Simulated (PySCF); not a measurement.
# What OPBE and WP04 cost for C9H10

C9H10 (SMILES C=CCc1ccccc1) has 19 atoms, and is taken here as neutral and with spin multiplicity 1. An NMR calculation at the WP04/pcSseg-1 level (203 basis functions) needed 30 s in PySCF, on 1 thread of an Arm Neoverse V1. Every run below took under a minute.

Neighbour distances: C–C 1.33 to 1.50 Å, C–H 1.09 to 1.10 Å. NMR calculation, computed with PySCF 2.14.0 (with in-house routines). Settings: pcSseg-1 (203 functions); density fitting; continuum solvent, chloroform. WP04 took 30 s on 1 thread of an Arm Neoverse V1. Result: mean C shielding 47.1 ppm, mean H shielding 25.78 ppm, HOMO–LUMO gap 5.91 eV.

Another geometry was used too. Neighbour distances: C–C 1.32 to 1.51 Å, C–H 1.08 to 1.10 Å. Single point, computed with PySCF 2.14.0 (with in-house routines). Settings: pcseg-1 (176 functions); density fitting; continuum solvent, acetonitrile. OPBE took 18 s on 1 thread of an Arm Neoverse N1. Result: energy −348.72869 hartree, HOMO–LUMO gap 5.13 eV, dipole 0.58 D.

Times are wall-clock times, each measured once on a shared host, where other jobs can slow it. The results hold for the settings shown, and need not be converged.
